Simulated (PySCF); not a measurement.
# Timings for C7H10N2: ωB97X-D and B3LYP

C7H10N2 (SMILES CCc1nccnc1C) has 19 atoms, and is taken here as neutral and with spin multiplicity 1. A run at the B3LYP/def2-SVPD level (260 basis functions) needed 45 s in PySCF, on 1 thread of an AMD EPYC. Every run below took under five minutes.

Neighbour distances: C–N 1.33 Å, C–C 1.39 to 1.52 Å, C–H 1.10 to 1.11 Å. NMR calculation, run with PySCF 2.14.0 (with in-house routines). Settings: pcSseg-1 (203 functions); density fitting; continuum solvent, chloroform. ωB97X-D took 91 s on 1 thread of an AMD EPYC. Result: mean C shielding 87.0 ppm, mean H shielding 27.92 ppm, HOMO–LUMO gap 9.63 eV.

The geometry is the same as above. Single point, computed with PySCF 2.14.0 (with in-house routines). Settings: def2-SVPD (260 functions); density fitting; continuum solvent, chloroform. B3LYP took 45 s on 1 thread of an AMD EPYC. Result: energy −382.02207 hartree, HOMO–LUMO gap 5.46 eV, dipole 1.27 D.

Times are wall-clock times, each measured once on a host shared with other jobs, which makes it rough. The results hold for the settings shown, and need not be converged.
